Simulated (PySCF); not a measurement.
# The cost of calculations on C4H5F3

C4H5F3 (SMILES CCC(F)=C(F)F) has 12 atoms, and is taken here as neutral and with spin multiplicity 1. An NMR calculation at the BHandHLYP/pcSseg-1 level (144 basis functions) finished in 21 s in PySCF, on 1 thread of an Arm Neoverse N1.

Neighbour distances: C–F 1.31 to 1.34 Å, C–C 1.33 to 1.53 Å, C–H 1.10 Å. NMR calculations, computed with PySCF 2.14.0 (with in-house routines). Settings: pcSseg-1 (144 functions); density fitting. Each run used 1 thread of an Arm Neoverse N1.
- B97-D: 30 s; mean C shielding 96.9 ppm, mean H shielding 29.78 ppm, HOMO–LUMO gap 5.52 eV
- BP86: 29 s; mean C shielding 96.0 ppm, mean H shielding 29.66 ppm, HOMO–LUMO gap 5.47 eV
- BHandHLYP: 21 s; mean C shielding 100.6 ppm, mean H shielding 29.80 ppm, HOMO–LUMO gap 10.04 eV
- LC-ωPBE: 34 s; mean C shielding 104.5 ppm, mean H shielding 29.76 ppm, HOMO–LUMO gap 12.80 eV
- ωB97X-D: 27 s; mean C shielding 101.2 ppm, mean H shielding 29.78 ppm, HOMO–LUMO gap 11.50 eV

At the same numerical settings on the same kind of machine, ωB97X-D took about 0.90 times as long as B97-D. A ratio under one can come from fewer iterations or a quieter host.

Times are wall-clock times, each measured once on a host shared with other jobs, which makes it rough. Results belong to these settings; their convergence is not shown here.
